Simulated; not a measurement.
# What PBE and PBE0 cost for Al4Te4Cl4

Al4Te4Cl4 has 12 atoms, and is taken here with a charge of −1 and with spin multiplicity 2. A run at the PBE0-D4/def2-SVP level (248 basis functions) took 84 s, on 4 threads of an Arm Neoverse V2. Every run below took under five minutes.

Neighbour distances: Al–Te 2.68 Å, Al–Cl 2.12 Å. Single points, run with an electronic-structure code. Settings: def2-SVP (248 functions); unrestricted; no search from other starts; core potential. Hardware for each run: 4 threads of an Arm Neoverse V2.

| Method | Energy (hartree) | Wall time | Notes |
| --- | --- | --- | --- |
| PBE-D4 | −3881.19467 | 51 s | started from an earlier run |
| PBE0-D4 | −3881.52046 | 84 s |  |

No ratio is drawn from the two times, since the runs differ in settings. The highest filled level lies above zero in at least one run, where the extra charge is then held only by the finite basis.

The PBE0-D4 run was launched with `dft run in.yaml --threads 4 --pin off --events-out ev --progress --plain --max-ram 6963MiB`.

Each time is the wall time of a single run on a shared host, where other jobs can slow it. The program was a development build of December 2026, and later builds may differ in speed. Results belong to these settings; their convergence is not shown here.
